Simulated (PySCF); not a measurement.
# How long does B3LYP take for C3H11AlN2Si?

C3H11AlN2Si (SMILES [SiH3][CH2][Al]1[NH]CC[NH]1) has 18 atoms, and is taken here as neutral and with spin multiplicity 1. A TDDFT calculation at the B3LYP/def2-SVPD level (236 basis functions) finished in 1.9 min in PySCF, on 1 thread of an Intel Xeon at 2.5 GHz. Every run below took under five minutes.

Neighbour distances include: Si–C 1.90 Å, Al–N 1.78 Å, Al–C 1.98 Å, C–N 1.46 Å. TDDFT calculation with polarisability, run with PySCF 2.14.0 (with in-house routines). Settings: def2-SVPD (236 functions); density fitting. B3LYP (8 singlets and 3 triplets) took 1.9 min on 1 thread of an Intel Xeon at 2.5 GHz. Result: lowest singlet excitation 4.32 eV, HOMO–LUMO gap 5.19 eV.

The geometry is the same as above. NMR calculation with field gradients, run with PySCF 2.14.0 (with in-house routines). Settings: pcSseg-1 (188 functions); density fitting. PBE0 took 26 s on 1 thread of an Arm Neoverse V1. Result: mean C shielding 161.1 ppm, mean H shielding 29.23 ppm, HOMO–LUMO gap 5.92 eV.

Each time is the wall time of a single run on a host shared with other jobs, which makes it rough. Results belong to these settings; their convergence is not shown here.
